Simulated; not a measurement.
# Re3P4: results and run times by method

The system is a crystal of composition Re3P4. A relaxation of cell and atoms at the r²SCAN level (7 atoms, 12×12×8 k mesh) finished in 5.0 min, on 4 threads of an Intel Xeon at 2.5 GHz (Skylake/Cascade Lake).

Starting cell: 7 atoms, space group C2/m, edges of 6.282, 6.282 and 6.043 Å, angles of 113.1°, 113.1° and 27.9°, 14.60 Å³ per atom. Relaxations of cell and atoms, run with an electronic-structure code. Settings: a 12×12×8 k mesh; no spin polarisation.
- PBE (plane waves to 420 eV with PAW): 11 min on 1 thread of an Intel Xeon at 2.5 GHz (Skylake/Cascade Lake); relaxed volume 14.74 Å³/atom, no gap
- r²SCAN (plane waves to 500 eV with PAW): 5.0 min on 4 threads of an Intel Xeon at 2.5 GHz (Skylake/Cascade Lake); relaxed volume 14.57 Å³/atom, no gap

No ratio is drawn from the two times, since the runs differ in hardware and settings.

The r²SCAN run was launched with `dft run input.yaml --threads 4 --pin off --max-ram 8192MiB --backend cpu --events-out ev --progress --plain --runs-dir out`.

Times are wall-clock times, each measured once on a host shared with other jobs, which makes it rough. The program was a development build of December 2026, and later builds may differ in speed. The results hold for the settings shown, and need not be converged.
